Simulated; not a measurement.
V3Ge: results and run times by method

The system is a crystal of composition V3Ge. A relaxation of cell and atoms at the r²SCAN level (8 atoms, 8×8×8 k mesh) needed 1.8 min, on 1 thread of an Arm Neoverse V1. Every run below took under five minutes.

Starting cell: 8 atoms, space group Pm-3n, edges of 4.740 Å, angles of 90°, 13.31 Å³ per atom. Relaxations of cell and atoms, computed with an electronic-structure code. Settings: an 8×8×8 k mesh; no spin polarisation. Each one ran with 1 thread of an Arm Neoverse V1.

Method  Basis        Relaxed volume (Å³/atom)  Gap (eV)  Wall time  Notes
PBE     PAW, 420 eV  13.50                     none      65 s       also fields on a grid
r²SCAN  PAW, 500 eV  13.27                     none      1.8 min

No cost ratio is given, since the runs differ in settings.

The r²SCAN run was launched with:
    dft run input.yaml --threads 1 --pin off --max-ram 2560MiB --backend cpu --events-out ev --progress --plain --runs-dir out

Each time is the wall time of a single run on a host shared with other jobs, which makes it rough. The program was a development build of December 2026, and later builds may differ in speed. The results hold for the settings shown, and need not be converged.
